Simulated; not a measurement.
# What HF and r²SCAN cost for BSiH2O3Br

BSiH2O3Br (SMILES O=[SiH]OB(O)Br) has 8 atoms, and is taken here as neutral and with spin multiplicity 1. A run at the r²SCAN-D4/def2-SVP level (116 basis functions) needed 2.0 s, on 2 threads of an Intel Xeon Platinum 8259CL (Cascade Lake). Every run below took under ten seconds.

Neighbour distances include: B–Br 1.88 Å, Si–O 1.51 to 1.62 Å, B–O 1.33 to 1.35 Å, Si–H 1.44 Å. Single points, computed with an electronic-structure code. Each run used 2 threads of an Intel Xeon Platinum 8259CL (Cascade Lake).
- r²SCAN-D4 (def2-SVP, 116 functions; no search from other starts): 2.0 s; energy −3114.80313 hartree, HOMO–LUMO gap 5.02 eV
- HF (STO-3G, 49 functions): 0.46 s; energy −3077.44058 hartree

No cost ratio is given, since the runs differ in settings.

The r²SCAN-D4/def2-SVP run was launched with `dft run input.yaml --threads 2 --pin off --max-ram 4350MiB --events-out events.jsonl --progress --plain --runs-dir runs`.

Each time is the wall time of a single run on a shared host, where other jobs can slow it. The times of the program are those of a development build of December 2026. Unless noted, its times include a search for a lower state from other starts. Results belong to these settings; their convergence is not shown here.
